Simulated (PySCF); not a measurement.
# NdSF at 2 levels of theory: results, times and hardware

NdSF has 3 atoms, and is taken here as neutral and with spin multiplicity 1. A run at the TPSS level (65 basis functions) needed 2.2 s in PySCF, on 2 threads of an Arm Neoverse V2, building on an earlier run.

Neighbour distances: Nd–S 2.37 Å, Nd–F 2.06 Å. Single points with forces, run with PySCF 2.14.0. Settings: Nd lcecp-1-SVP with ECP49, S def2-SVP, F def2-SVP (65 functions); density fitting; 3 f electrons in the core, outside the multiplicity; started from an earlier run. Each one ran with 2 threads of an Arm Neoverse V2.
- TPSS: 2.2 s; energy −531.91092 hartree, HOMO–LUMO gap 2.05 eV, dipole 7.88 D
- HF: 1.0 s; energy −530.35349 hartree, HOMO–LUMO gap 7.41 eV, dipole 9.90 D

No cost ratio is given, because of a start from an earlier run.

The TPSS run was launched with `OMP_NUM_THREADS=2 python run.py`.

Each time is the wall time of a single run on a host shared with other jobs, which makes it rough. Results belong to these settings; their convergence is not shown here.
